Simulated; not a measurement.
# C4H4NO: results and run times by method

C4H4NO (SMILES C[CH]c1nc1=O) has 10 atoms, and is taken here as neutral and with spin multiplicity 2. A run at the r²SCAN-D4/def2-SVP level (104 basis functions) finished in 8.8 s, on 2 threads of an Intel Xeon at 2.5 GHz (Skylake/Cascade Lake). Every run below took under ten seconds.

Neighbour distances: C–O 1.17 Å, C–N 1.28 to 1.37 Å, C–C 1.30 to 1.59 Å, C–H 1.08 to 1.09 Å. Single points, computed with an electronic-structure code. Settings: unrestricted. Hardware for each run: 2 threads of an Intel Xeon at 2.5 GHz (Skylake/Cascade Lake).
- r²SCAN-D4 (def2-SVP, 104 functions; no search from other starts): 8.8 s; energy −284.31198 hartree
- HF (STO-3G, 34 functions): 6.7 s; energy −279.32958 hartree

No ratio is drawn from the two times, since the runs differ in settings. ⟨S²⟩ of the unrestricted determinant reaches 1.00, against 0.75 for a pure spin state. A busy host probably lengthened the run of HF/STO-3G.

The r²SCAN-D4/def2-SVP run was launched with `dft run input.yaml --threads 2 --pin off --max-ram 4350MiB --events-out events.jsonl --progress --plain --runs-dir runs`.

Each time is the wall time of a single run on a shared host, where other jobs can slow it. The times of the program are those of a development build of December 2026. Unless noted, its times include a search for a lower state from other starts. The results hold for the settings shown, and need not be converged.
